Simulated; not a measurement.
# Timings for AlBH3SOF: LDA, CCSD(T) and more

AlBH3SOF has 8 atoms, and is taken here as neutral and with spin multiplicity 1. A run at the CCSD(T)/def2-TZVPP level (219 basis functions) took 2.4 min, on 2 threads of an Arm Neoverse V1. Every run below took under five minutes.

Neighbour distances include: Al–S 2.28 Å, Al–F 2.04 Å, Al–O 1.69 Å, B–S 1.75 Å. Single points, run with an electronic-structure code. Hardware for each run: 2 threads of an Arm Neoverse V1.

| Method | Basis | Energy (hartree) | Correlation energy (hartree) | HOMO–LUMO gap (eV) | Dipole (D) | Wall time | Notes |
| --- | --- | --- | --- | --- | --- | --- | --- |
| LDA | def2-TZVPP (219 functions) | −838.74669 | – | 4.86 | – | 1.9 s |  |
| BLYP-D4 | def2-TZVPP (219 functions) | −842.61391 | – | 4.94 | – | 3.5 s |  |
| B97M-V | def2-TZVPP (219 functions) | −842.42949 | – | 5.59 | – | 16 s |  |
| r²SCAN-D4 | def2-TZVPP (219 functions) | −842.48899 | – | 5.54 | 1.58 | 8.0 s | also forces |
| HSE06-D4 | def2-TZVPP (219 functions) | −842.14805 | – | 6.32 | – | 5.5 s |  |
| PBE0-D4 | def2-TZVPP (219 functions) | −842.17104 | – | 7.10 | – | 4.5 s |  |
| ωB97X-V | def2-TZVPP (219 functions) | −842.46712 | – | 11.60 | – | 12 s |  |
| PBE-QIDH | def2-TZVPP (219 functions) | −841.97100 | – | – | – | 8.5 s | 13 frozen orbitals |
| MP2 | aug-cc-pVTZ (307 functions) | −841.34096 | −0.86370 | – | – | 14 s | 13 frozen orbitals |
| RPA@PBE | def2-TZVPP (219 functions) | −841.76178 | −1.34799 | – | – | 9.0 s | 13 frozen orbitals |
| CCSD(T) | def2-TZVPP (219 functions) | −841.38215 | −0.90523 | – | – | 2.4 min | 13 frozen orbitals |

At the same numerical settings on the same kind of machine, PBE-QIDH/def2-TZVPP took about 4.6 times as long as LDA/def2-TZVPP, RPA@PBE/def2-TZVPP about 4.8 times and CCSD(T)/def2-TZVPP about 77 times. No ratio to LDA/def2-TZVPP is drawn for r²SCAN-D4/def2-TZVPP or MP2/aug-cc-pVTZ, since the runs differ in settings.

The CCSD(T)/def2-TZVPP run was launched with `dft run in.yaml --threads 2 --pin off --events-out ev --progress --plain --max-ram 4352MiB`.

Each time is the wall time of a single run on a shared host, where other jobs can slow it. The times of the program are those of a development build of December 2026. Unless noted, its times include a search for a lower state from other starts. The results hold for the settings shown, and need not be converged.
